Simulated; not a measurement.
# Timings for C4H3BF2S: r²SCAN, CCSD(T) and more

C4H3BF2S (SMILES C=CC(=C=S)B(F)F) has 11 atoms, and is taken here as neutral and with spin multiplicity 1. A run at the CCSD(T)/def2-SVP level (131 basis functions) needed 20 s, on 4 threads of an Arm Neoverse V1. Every run below took under a minute.

Neighbour distances include: C–S 1.55 Å, B–F 1.32 Å, C–C 1.33 to 1.47 Å, B–C 1.55 Å. Single points, computed with an electronic-structure code. Hardware for each run: 4 threads of an Arm Neoverse V1.
- MP2 (def2-TZVPP, 301 functions; 12 frozen orbitals): 7.5 s; energy −775.93178 hartree, correlation energy −1.37493 hartree
- CCSD(T) (def2-SVP, 131 functions; 12 frozen orbitals): 20 s; energy −775.13734 hartree, correlation energy −1.16748 hartree

No ratio is drawn from the two times, since the runs differ in settings.

Another geometry was used too. Neighbour distances include: C–S 1.54 Å, B–F 1.32 Å, C–C 1.32 to 1.47 Å, B–C 1.55 Å. Single point, run with an electronic-structure code. Settings: def2-SVP (131 functions); no search from other starts. r²SCAN-D4 took 1.7 s on 4 threads of an Arm Neoverse V1. Result: energy −776.41054 hartree.

The CCSD(T)/def2-SVP run was launched with `dft run input.yaml --threads 4 --pin off --max-ram 7830MiB --events-out events.jsonl --progress --plain --runs-dir runs`.

Times are wall-clock times, each measured once on a host shared with other jobs, which makes it rough. The times of the program are those of a development build of December 2026. Unless noted, its times include a search for a lower state from other starts. The results hold for the settings shown, and need not be converged.
